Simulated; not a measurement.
# InH2O: results and run times by method

InH2O (SMILES [OH2+][In]) has 4 atoms, and is taken here with a charge of +1 and with spin multiplicity 1. A run at the CCSD(T)/def2-TZVPP level (109 basis functions) needed 7.8 s, on 1 thread of an Intel Xeon Platinum 8175M (Skylake). Every run below took under ten seconds.

Neighbour distances: In–O 2.46 Å, O–H 0.97 Å. Single points, computed with an electronic-structure code. Settings: core potential. Each run used 1 thread of an Intel Xeon Platinum 8175M (Skylake).
- PBE0 (def2-TZVPD, 114 functions; also forces): 3.6 s; energy −266.32124 hartree, HOMO–LUMO gap 7.22 eV
- CCSD(T) (def2-TZVPP, 109 functions; 5 frozen orbitals): 7.8 s; energy −265.62969 hartree, correlation energy −0.52126 hartree

No ratio is drawn from the two times, since the runs differ in settings.

Neighbour distances: In–O 2.46 Å, O–H 0.97 Å. Single point, run with an electronic-structure code. Settings: def2-SVP (50 functions); no search from other starts; core potential. r²SCAN-D4 took 1.3 s on 1 thread of an Intel Xeon Platinum 8175M (Skylake). Result: energy −266.33054 hartree, HOMO–LUMO gap 6.00 eV.

The CCSD(T)/def2-TZVPP run was launched with `dft run input.yaml --threads 1 --pin off --max-ram 2610MiB --events-out events.jsonl --progress --plain --runs-dir runs`.

Each time is the wall time of a single run on a shared host, where other jobs can slow it. The program was a development build of December 2026, and later builds may differ in speed. Unless noted, its times include a search for a lower state from other starts. Results belong to these settings; their convergence is not shown here.
